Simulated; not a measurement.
What PBE and r²SCAN cost for RbZn13

The system is a periodic cell of composition RbZn13. A relaxation of cell and atoms at the r²SCAN level (28 atoms, 6×6×6 k mesh) finished in 5.7 min, on 4 threads of an Arm Neoverse V1.

Starting cell: 28 atoms, space group Fm-3c, edges of 8.776 Å, angles of 60°, 17.07 Å³ per atom. Relaxation of cell and atoms, computed with an electronic-structure code. Settings: plane waves to 500 eV with PAW; a 6×6×6 k mesh; no spin polarisation. r²SCAN took 5.7 min on 4 threads of an Arm Neoverse V1. Result: relaxed volume 16.24 Å³/atom, no gap.

Starting cell: 28 atoms, space group Fm-3c, edges of 8.651 Å, angles of 60°, 16.35 Å³ per atom. Relaxation of cell and atoms, computed with an electronic-structure code. Further output: fields on a grid. Settings: plane waves to 420 eV with PAW; a 6×6×6 k mesh; no spin polarisation. PBE took 13 min on 1 thread of an Arm Neoverse V2. Result: relaxed volume 17.10 Å³/atom, no gap.

The r²SCAN run was launched with:
    dft run input.yaml --threads 4 --pin off --max-ram 8192MiB --backend cpu --events-out ev --progress --plain --runs-dir out

Each time is the wall time of a single run on a host shared with other jobs, which makes it rough. The program was a development build of December 2026, and later builds may differ in speed. The results hold for the settings shown, and need not be converged.
